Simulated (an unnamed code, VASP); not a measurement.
# SrSiH6: results and run times by method

The system is a crystal of composition SrSiH6. A relaxation of cell and atoms at the r²SCAN+rVV10 level (8 atoms, 8×8×4 k mesh) took 11 s in the unnamed code, on 4 threads of an Arm Neoverse V2.

Starting cell: 8 atoms, space group P4/mmm, edges of 3.302, 3.302 and 6.065 Å, angles of 90°, 8.27 Å³ per atom. Relaxation of cell and atoms, computed with the unnamed code. Settings: plane waves to 500 eV with PAW; an 8×8×4 k mesh; no spin polarisation. r²SCAN+rVV10 took 11 s on 4 threads of an Arm Neoverse V2. Result: relaxed volume 8.44 Å³/atom, no gap.

The cell is the same as at the start above. Single point with forces and stress, run with VASP 6.6.1. Settings: plane waves to 520 eV with PAW (H, Si, Sr_sv); a 6×6×4 k mesh; no spin polarisation; PBEsol. Result: no gap, pressure 0.1 GPa.

The r²SCAN+rVV10 run was launched with `dft run input.yaml --threads 4 --pin off --max-ram 4608MiB --backend cpu --events-out ev --progress --plain --runs-dir out`.

Times are wall-clock times, each measured once on a host shared with other jobs, which makes it rough. The unnamed code was a development build of December 2026, and later builds may differ in speed. The results hold for the settings shown, and need not be converged.
